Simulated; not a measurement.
How long does CCSD(T) take for Si2NH5S?

Si2NH5S (SMILES N[SiH]1[SiH2]S1) has 9 atoms, and is taken here as neutral and with spin multiplicity 1. A run at the CCSD(T)/def2-TZVPP level (227 basis functions) needed 81 s, on 2 threads of an Arm Neoverse V2.

Neighbour distances include: Si–S 2.16 Å, Si–Si 2.24 Å, Si–N 1.70 Å, Si–H 1.48 Å. Single points, computed with an electronic-structure code. Each run used 2 threads of an Arm Neoverse V2.

Method     Basis                       Energy (hartree)  Correlation energy (hartree)  HOMO–LUMO gap (eV)  Dipole (D)  Wall time  Notes
BLYP-D4    def2-TZVPP (227 functions)  −1035.03796       –                             4.63                –           2.6 s
revPBE-D4  def2-TZVPP (227 functions)  −1034.86734       –                             4.68                –           2.4 s
B97M-V     def2-TZVPP (227 functions)  −1034.80096       –                             5.09                –           11 s
r²SCAN-D4  def2-TZVPP (227 functions)  −1034.94842       –                             5.18                2.13        6.5 s      also forces
HSE06-D4   def2-TZVPP (227 functions)  −1034.59293       –                             5.80                –           3.9 s
PBE0-D4    def2-TZVPP (227 functions)  −1034.61687       –                             6.56                –           3.8 s
ωB97X-V    def2-TZVPP (227 functions)  −1034.88347       –                             10.76               –           11 s
PBE-QIDH   def2-TZVPP (227 functions)  −1034.34471       –                             –                   –           7.0 s      16 frozen orbitals
MP2        def2-QZVPP (417 functions)  −1033.58132       −0.67612                      –                   –           23 s       16 frozen orbitals
RPA@PBE    def2-TZVPP (227 functions)  −1033.89772       −1.08070                      –                   –           6.0 s      16 frozen orbitals
CCSD(T)    def2-TZVPP (227 functions)  −1033.57704       −0.70360                      –                   –           81 s       16 frozen orbitals

On like hardware and at like settings, PBE-QIDH/def2-TZVPP took about 2.6 times as long as BLYP-D4/def2-TZVPP, RPA@PBE/def2-TZVPP about 2.3 times and CCSD(T)/def2-TZVPP about 30 times. No ratio to BLYP-D4/def2-TZVPP is drawn for r²SCAN-D4/def2-TZVPP or MP2/def2-QZVPP, since the runs differ in settings.

The CCSD(T)/def2-TZVPP run was launched with:
    dft run in.yaml --threads 2 --pin off --events-out ev --progress --plain --max-ram 4352MiB

Times are wall-clock times, each measured once on a shared host, where other jobs can slow it. The times of the program are those of a development build of December 2026. Unless noted, its times include a search for a lower state from other starts. The results hold for the settings shown, and need not be converged.
